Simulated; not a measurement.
# CH3B2FSe at 11 levels of theory: results, times and hardware

CH3B2FSe (SMILES FCB1B[Se]1) has 8 atoms, and is taken here as neutral and with spin multiplicity 1. A run at the CCSD(T)/def2-TZVPP level (214 basis functions) finished in 76 s, on 4 threads of an AMD EPYC 7B13 (Zen 3). Every run below took under five minutes.

Neighbour distances include: B–Se 1.93 to 1.94 Å, C–F 1.39 Å, B–C 1.55 Å, B–B 1.59 Å. Single points, run with an electronic-structure code. Each run used 4 threads of an AMD EPYC 7B13 (Zen 3).

| Method | Basis | Energy (hartree) | Correlation energy (hartree) | HOMO–LUMO gap (eV) | Dipole (D) | Wall time | Notes |
| --- | --- | --- | --- | --- | --- | --- | --- |
| BLYP-D4 | def2-TZVPP (214 functions) | −2591.07067 | – | 2.99 | – | 1.5 s |  |
| revPBE-D4 | def2-TZVPP (214 functions) | −2590.83513 | – | 2.97 | – | 1.4 s |  |
| B97M-V | def2-TZVPP (214 functions) | −2590.62521 | – | 3.46 | – | 6.0 s |  |
| r²SCAN-D4 | def2-TZVPP (214 functions) | −2590.96455 | – | 3.35 | 1.82 | 3.0 s | also forces |
| BHLYP-D4 | def2-TZVPP (214 functions) | −2590.97963 | – | 7.05 | – | 2.3 s |  |
| HSE06-D4 | def2-TZVPP (214 functions) | −2590.57329 | – | 4.20 | – | 2.3 s |  |
| PBE0-D4 | def2-TZVPP (214 functions) | −2590.58043 | – | 4.98 | – | 2.0 s |  |
| PBE-QIDH | def2-TZVPP (214 functions) | −2590.22863 | – | – | – | 3.7 s | 13 frozen orbitals |
| MP2 | def2-QZVPP (407 functions) | −2589.60661 | −1.22483 | – | – | 13 s | 13 frozen orbitals |
| RPA@PBE | def2-TZVPP (214 functions) | −2589.64798 | −1.37820 | – | – | 4.1 s | 13 frozen orbitals |
| CCSD(T) | def2-TZVPP (214 functions) | −2589.26259 | −0.93568 | – | – | 76 s | 13 frozen orbitals |

At the same numerical settings on the same kind of machine, PBE-QIDH/def2-TZVPP took about 2.5 times as long as BLYP-D4/def2-TZVPP, RPA@PBE/def2-TZVPP about 2.7 times and CCSD(T)/def2-TZVPP about 50 times. No ratio to BLYP-D4/def2-TZVPP is drawn for r²SCAN-D4/def2-TZVPP or MP2/def2-QZVPP, since the runs differ in settings.

The CCSD(T)/def2-TZVPP run was launched with `dft run in.yaml --threads 4 --pin off --events-out ev --progress --plain --max-ram 10444MiB`.

Times are wall-clock times, each measured once on a host shared with other jobs, which makes it rough. The program was a development build of December 2026, and later builds may differ in speed. Unless noted, its times include a search for a lower state from other starts. Results belong to these settings; their convergence is not shown here.
